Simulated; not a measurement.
Timings for Si2H2TeF: HF and r²SCAN

Si2H2TeF has 6 atoms, and is taken here with a charge of +1 and with spin multiplicity 1. A run at the r²SCAN-D4/def2-SVP level (86 basis functions) finished in 1.2 s, on 1 thread of an Intel Xeon 6975P-C (Granite Rapids). Every run below took under ten seconds.

Neighbour distances: Si–Te 2.48 Å, Si–F 1.63 Å, Te–H 1.63 Å, Si–H 1.55 Å. No bond of normal length joins SiHF and SiHTe, which come within 2.29 Å. Single points, run with an electronic-structure code. Hardware for each run: 1 thread of an Intel Xeon 6975P-C (Granite Rapids).

Method     Basis                    Energy (hartree)  HOMO–LUMO gap (eV)  Wall time  Notes
r²SCAN-D4  def2-SVP (86 functions)  −947.47354        2.15                1.2 s      no search from other starts; core potential
HF         STO-3G (52 functions)    −7217.29489       –                   0.50 s

No ratio is drawn from the two times, since the runs differ in settings.

The r²SCAN-D4/def2-SVP run was launched with:
    dft run input.yaml --threads 1 --pin off --max-ram 2610MiB --events-out events.jsonl --progress --plain --runs-dir runs

Each time is the wall time of a single run on a shared host, where other jobs can slow it. The times of the program are those of a development build of December 2026. Unless noted, its times include a search for a lower state from other starts. Results belong to these settings; their convergence is not shown here.
